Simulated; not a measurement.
# What HF and r²SCAN cost for InSiNH2F2

InSiNH2F2 has 7 atoms, and is taken here as neutral and with spin multiplicity 1. A run at the r²SCAN-D4/def2-SVP level (96 basis functions) needed 3.9 s, on 1 thread of an Arm Neoverse V2. Every run below took under ten seconds.

Neighbour distances include: In–F 2.14 Å, Si–F 1.67 Å, Si–N 1.61 Å, Si–H 1.43 Å. No bond of normal length joins SiNH2F and InF, which come within 2.47 Å. Single points, computed with an electronic-structure code. Each one ran with 1 thread of an Arm Neoverse V2.

| Method | Basis | Energy (hartree) | HOMO–LUMO gap (eV) | Wall time | Notes |
| --- | --- | --- | --- | --- | --- |
| r²SCAN-D4 | def2-SVP (96 functions) | −735.00076 | 3.50 | 3.9 s | no search from other starts; core potential |
| HF | STO-3G (53 functions) | −6219.34414 | – | 0.82 s |  |

No ratio is drawn from the two times, since the runs differ in settings.

The r²SCAN-D4/def2-SVP run was launched with `dft run input.yaml --threads 1 --pin off --max-ram 2610MiB --events-out events.jsonl --progress --plain --runs-dir runs`.

Times are wall-clock times, each measured once on a host shared with other jobs, which makes it rough. The program was a development build of December 2026, and later builds may differ in speed. Unless noted, its times include a search for a lower state from other starts. The results hold for the settings shown, and need not be converged.
